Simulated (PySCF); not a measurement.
# The cost of calculations on TmBr2

TmBr2 has 3 atoms, and is taken here with a charge of +1 and with spin multiplicity 1. A run at the TPSS level (97 basis functions) took 5.1 s in PySCF, on 2 threads of an Arm Neoverse V2, building on an earlier run. Every run below took under ten seconds.

Neighbour distances: Tm–Br 2.49 Å. Single points with forces, run with PySCF 2.14.0. Settings: Tm lcecp-1-SVP with ECP58, Br def2-SVP (97 functions); density fitting; 12 f electrons in the core, outside the multiplicity; started from an earlier run. Hardware for each run: 2 threads of an Arm Neoverse V2.

| Method | Energy (hartree) | HOMO–LUMO gap (eV) | Wall time |
| --- | --- | --- | --- |
| PBE | −5185.63598 | 3.05 | 4.0 s |
| TPSS | −5186.22794 | 3.36 | 5.1 s |

No ratio is drawn from the two times, because of a start from an earlier run.

The TPSS run was launched with `OMP_NUM_THREADS=2 python run.py`.

Times are wall-clock times, each measured once on a host shared with other jobs, which makes it rough. Results belong to these settings; their convergence is not shown here.
